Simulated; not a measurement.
# The cost of calculations on CHBNaS

CHBNaS (SMILES [S][C+]1[BH][Na-]1) has 5 atoms, and is taken here as neutral and with spin multiplicity 2. A run at the r²SCAN-D4/def2-SVP level (66 basis functions) finished in 5.1 s, on 1 thread of an Arm Neoverse V1.

Neighbour distances include: C–S 1.63 Å, Na–C 2.58 Å, Na–B 2.37 Å, B–C 1.38 Å. Single points, computed with an electronic-structure code. Settings: unrestricted. Hardware for each run: 1 thread of an Arm Neoverse V1.

| Method | Basis | Energy (hartree) | Wall time | Notes |
| --- | --- | --- | --- | --- |
| r²SCAN-D4 | def2-SVP (66 functions) | −623.65882 | 5.1 s | no search from other starts |
| HF | STO-3G (29 functions) | −615.27916 | 0.71 s |  |

No cost ratio is given, since the runs differ in settings. ⟨S²⟩ of the unrestricted determinant reaches 1.13, against 0.75 for a pure spin state.

The r²SCAN-D4/def2-SVP run was launched with `dft run input.yaml --threads 1 --pin off --max-ram 2610MiB --events-out events.jsonl --progress --plain --runs-dir runs`.

Each time is the wall time of a single run on a host shared with other jobs, which makes it rough. The times of the program are those of a development build of December 2026. Unless noted, its times include a search for a lower state from other starts. The results hold for the settings shown, and need not be converged.
